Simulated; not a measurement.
The cost of calculations on AlH2SO

AlH2SO has 5 atoms, and is taken here with a charge of −1 and with spin multiplicity 1. A run at the CCSD(T)/def2-TZVPPD level (173 basis functions) finished in 14 s, on 2 threads of an Arm Neoverse V1. Every run below took under a minute.

Neighbour distances: Al–S 2.28 Å, Al–O 1.63 Å, S–H 1.34 Å, Al–H 1.62 Å. Single points, run with an electronic-structure code. Settings: def2-TZVPPD (173 functions). Hardware for each run: 2 threads of an Arm Neoverse V1.

Method     Energy (hartree)  Correlation energy (hartree)  HOMO–LUMO gap (eV)  Wall time  Notes
PBE-D4     −716.83768        –                             –                   2.0 s
r²SCAN-D4  −717.13011        –                             –                   4.3 s
B3LYP-D4   −717.27117        –                             –                   3.2 s
PBE0-D4    −716.88297        –                             4.69                2.7 s
ωB97M-V    −717.15778        –                             –                   9.0 s
CCSD(T)    −716.18597        −0.57103                      –                   14 s       11 frozen orbitals

With matching settings and hardware, r²SCAN-D4 took about 2.2 times as long as PBE-D4, ωB97M-V about 4.6 times and CCSD(T) about 6.9 times.

The CCSD(T) run was launched with:
    dft run in.yaml --threads 2 --pin off --events-out ev --progress --plain --max-ram 4352MiB

Times are wall-clock times, each measured once on a host shared with other jobs, which makes it rough. The program was a development build of December 2026, and later builds may differ in speed. Unless noted, its times include a search for a lower state from other starts. The results hold for the settings shown, and need not be converged.
